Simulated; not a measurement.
# Timings for HgCd3O4: PBE and r²SCAN

The system is a crystal of composition HgCd3O4. A run at the r²SCAN level (8 atoms, 6×6×6 k mesh) took 21 s, on 2 threads of an Arm Neoverse V1. Every run below took under a minute.

Cell: 8 atoms, space group P-43m, edges of 5.108 Å, angles of 90°, 16.66 Å³ per atom. Single points with forces, stress and bands on a path, computed with an electronic-structure code. Settings: a 6×6×6 k mesh; no spin polarisation. Each one ran with 2 threads of an Arm Neoverse V1.
- PBE (plane waves to 420 eV with PAW): 9.5 s; no gap, pressure 3.7 GPa, largest force 0.018 eV/Å
- r²SCAN (plane waves to 500 eV with PAW): 21 s; no gap, pressure 0.0 GPa, largest force 0.004 eV/Å

No cost ratio is given, since the runs differ in settings.

The r²SCAN run was launched with `dft run input.yaml --threads 2 --pin off --max-ram 3686MiB --backend cpu --events-out ev --progress --plain --runs-dir out`.

Times are wall-clock times, each measured once on a host shared with other jobs, which makes it rough. The times of the program are those of a development build of December 2026. The results hold for the settings shown, and need not be converged.
